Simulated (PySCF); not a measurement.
# C8H14O: results and run times by method

C8H14O (SMILES OC1CCC2CCC2C1) has 23 atoms, and is taken here as neutral and with spin multiplicity 1. An NMR calculation at the B97-2/6-31G* level (154 basis functions) needed 39 s in PySCF, on 1 thread of an Arm Neoverse N1.

Neighbour distances: C–O 1.41 Å, C–C 1.51 to 1.55 Å, O–H 0.96 Å, C–H 1.09 to 1.10 Å. NMR calculations, computed with PySCF 2.14.0 (with in-house routines). Settings: density fitting. Hardware for each run: 1 thread of an Arm Neoverse N1.
- BLYP (def2-SVP, 196 functions): 75 s; mean C shielding 145.5 ppm, mean H shielding 30.34 ppm, HOMO–LUMO gap 6.31 eV
- B97-2 (6-31G*, 154 functions): 39 s; mean C shielding 155.4 ppm, mean H shielding 30.80 ppm, HOMO–LUMO gap 9.34 eV

No ratio is drawn from the two times, since the runs differ in settings.

Each time is the wall time of a single run on a host shared with other jobs, which makes it rough. Results belong to these settings; their convergence is not shown here.
